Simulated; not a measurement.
How long does CCSD(T) take for CH5BClN?

CH5BClN has 9 atoms, and is taken here with a charge of +1 and with spin multiplicity 2. A run at the CCSD(T)/def2-QZVPP level (391 basis functions) finished in 2.0 min, on one NVIDIA H100 GPU and 2 threads of an AMD EPYC 7R13 (Zen 3). Every run below took under five minutes.

Neighbour distances include: B–Cl 1.79 Å, B–N 1.39 Å, B–C 1.56 Å, N–H 1.01 Å. Single points, computed with an electronic-structure code. Settings: unrestricted.

Method     Basis                       Energy (hartree)  Correlation energy (hartree)  Wall time  Hardware                                            Notes
PBE-D4     def2-TZVPP (205 functions)  −580.35999        –                             14 s       2 threads, AMD EPYC 7R13 (Zen 3)
r²SCAN-D4  def2-TZVPP (205 functions)  −580.60524        –                             32 s       2 threads, AMD EPYC 7R13 (Zen 3)
B3LYP-D4   def2-TZVPP (205 functions)  −580.73545        –                             16 s       2 threads, AMD EPYC 7R13 (Zen 3)
PBE0-D4    def2-TZVPP (205 functions)  −580.40583        –                             13 s       2 threads, AMD EPYC 7R13 (Zen 3)
ωB97M-V    def2-TZVPP (205 functions)  −580.61246        –                             38 s       2 threads, AMD EPYC 7R13 (Zen 3)
B2PLYP     def2-TZVPP (205 functions)  −580.45939        –                             20 s       2 threads, AMD EPYC 7R13 (Zen 3)                    8 frozen orbitals
CCSD(T)    def2-TZVPP (205 functions)  −579.94063        −0.70671                      28 s       1 × NVIDIA H100 + 2 threads, AMD EPYC 7R13 (Zen 3)  8 frozen orbitals
CCSD(T)    def2-QZVPP (391 functions)  −580.00425        −0.75207                      2.0 min    1 × NVIDIA H100 + 2 threads, AMD EPYC 7R13 (Zen 3)  8 frozen orbitals

No ratio to PBE-D4/def2-TZVPP is drawn for the higher levels, because of different hardware or settings or searches for a lower state.

The CCSD(T)/def2-QZVPP run was launched with:
    dft run in.yaml --threads 2 --pin off --events-out ev --progress --plain --max-ram 32768MiB --backend cuda --devices 0, --max-vram 18GiB

Times are wall-clock times, each measured once on a host shared with other jobs, which makes it rough. Other jobs may have used the GPU too. The program was a development build of December 2026, and later builds may differ in speed. Unless noted, its times include a search for a lower state from other starts. The results hold for the settings shown, and need not be converged.
